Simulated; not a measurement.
# What r²SCAN and CCSD(T) cost for CH8O2Si3

CH8O2Si3 (SMILES O=C[SiH]([SiH3])O[SiH3]) has 14 atoms, and is taken here as neutral and with spin multiplicity 1. A run at the CCSD(T)/def2-SVP level (136 basis functions) needed 15 s, on 4 threads of an Arm Neoverse V1. Every run below took under a minute.

Neighbour distances include: Si–Si 2.36 Å, Si–O 1.67 to 1.69 Å, Si–C 1.94 Å, C–O 1.22 Å. Single points, computed with an electronic-structure code. Hardware for each run: 4 threads of an Arm Neoverse V1.

| Method | Basis | Energy (hartree) | Correlation energy (hartree) | Wall time | Notes |
| --- | --- | --- | --- | --- | --- |
| MP2 | def2-TZVPP (331 functions) | −1060.21617 | −0.99121 | 7.8 s | 18 frozen orbitals |
| CCSD(T) | def2-SVP (136 functions) | −1059.55982 | −0.88358 | 15 s | 18 frozen orbitals |

No ratio is drawn from the two times, since the runs differ in settings.

Another geometry was used too. Neighbour distances include: Si–Si 2.31 Å, Si–O 1.62 to 1.63 Å, Si–C 1.92 Å, C–O 1.21 Å. Single point, computed with an electronic-structure code. Settings: def2-SVP (136 functions); no search from other starts. r²SCAN-D4 took 1.8 s on 4 threads of an Arm Neoverse V1. Result: energy −1061.27354 hartree.

The CCSD(T)/def2-SVP run was launched with `dft run input.yaml --threads 4 --pin off --max-ram 7830MiB --events-out events.jsonl --progress --plain --runs-dir runs`.

Each time is the wall time of a single run on a shared host, where other jobs can slow it. The times of the program are those of a development build of December 2026. Unless noted, its times include a search for a lower state from other starts. Results belong to these settings; their convergence is not shown here.
